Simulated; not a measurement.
The cost of calculations on C2B2

C2B2 has 4 atoms, and is taken here with a charge of −1 and with spin multiplicity 2. A run at the CCSD(T)/def2-TZVPD level (148 basis functions) finished in 17 s, on 4 threads of an Arm Neoverse V1, building on an earlier run. Every run below took under a minute.

Neighbour distances: C–C 1.70 Å, B–C 1.50 Å. Single points, computed with an electronic-structure code. Settings: def2-TZVPD (148 functions); unrestricted. Each one ran with 4 threads of an Arm Neoverse V1.

Method     Energy (hartree)  Correlation energy (hartree)  Wall time  Notes
PBE-D4     −125.55572        –                             1.6 s      no search from other starts; started from an earlier run
r²SCAN-D4  −125.64669        –                             6.5 s      no search from other starts; started from an earlier run
PBE0-D4    −125.55482        –                             3.2 s
CCSD(T)    −125.40951        −0.52127                      17 s       4 frozen orbitals; no search from other starts; started from an earlier run

No ratio to PBE-D4 is drawn for r²SCAN-D4, PBE0-D4 or CCSD(T), because of different settings or a start from an earlier run. The highest filled level lies above zero in at least one run, where the extra charge is then held only by the finite basis. ⟨S²⟩ of the unrestricted determinant reaches 1.07, against 0.75 for a pure spin state. The T1 diagnostic reaches 0.094, so coupled cluster is less dependable here than usual.

The CCSD(T) run was launched with:
    dft run in.yaml --threads 4 --pin off --events-out ev --progress --plain --max-ram 3916MiB

Times are wall-clock times, each measured once on a host shared with other jobs, which makes it rough. The program was a development build of December 2026, and later builds may differ in speed. Unless noted, its times include a search for a lower state from other starts. Results belong to these settings; their convergence is not shown here.
